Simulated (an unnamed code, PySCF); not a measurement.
# How long does CCSD(T) take for C3H10OSSi?

C3H10OSSi (SMILES CC[SiH](O)SC) has 16 atoms, and is taken here as neutral and with spin multiplicity 1. A run at the CCSD(T)/def2-SVP level (142 basis functions) took 23 s in the unnamed code, on 4 threads of an Arm Neoverse V1.

Neighbour distances include: Si–S 2.15 Å, C–S 1.84 Å, Si–O 1.68 Å, Si–C 1.88 Å. Single points, run with the unnamed code. Hardware for each run: 4 threads of an Arm Neoverse V1.
- MP2 (def2-TZVPP, 348 functions; 14 frozen orbitals): 8.7 s; energy −882.01786 hartree, correlation energy −1.07277 hartree
- CCSD(T) (def2-SVP, 142 functions; 14 frozen orbitals): 23 s; energy −881.42076 hartree, correlation energy −0.94997 hartree

No cost ratio is given, since the runs differ in settings.

Another geometry was used too. Neighbour distances include: Si–S 2.16 Å, Si–O 1.63 Å, C–S 1.82 Å, Si–C 1.89 Å. NMR calculation with field gradients, computed with PySCF 2.14.0 (with in-house routines). Settings: pcSseg-1 (166 functions); density fitting; PBE0. Result: mean C shielding 175.5 ppm, mean H shielding 29.97 ppm, HOMO–LUMO gap 7.47 eV.

Another geometry was used too. Neighbour distances include: Si–S 2.16 Å, C–S 1.82 Å, Si–O 1.63 Å, Si–C 1.89 Å. Single point, run with the unnamed code. Settings: def2-SVP (142 functions); no search from other starts. r²SCAN-D4 took 2.1 s on 4 threads of an Arm Neoverse V1. Result: energy −882.79547 hartree.

The CCSD(T)/def2-SVP run was launched with `dft run input.yaml --threads 4 --pin off --max-ram 7830MiB --events-out events.jsonl --progress --plain --runs-dir runs`.

Each time is the wall time of a single run on a host shared with other jobs, which makes it rough. The unnamed code was a development build of December 2026, and later builds may differ in speed. Unless noted, its times include a search for a lower state from other starts. Results belong to these settings; their convergence is not shown here.
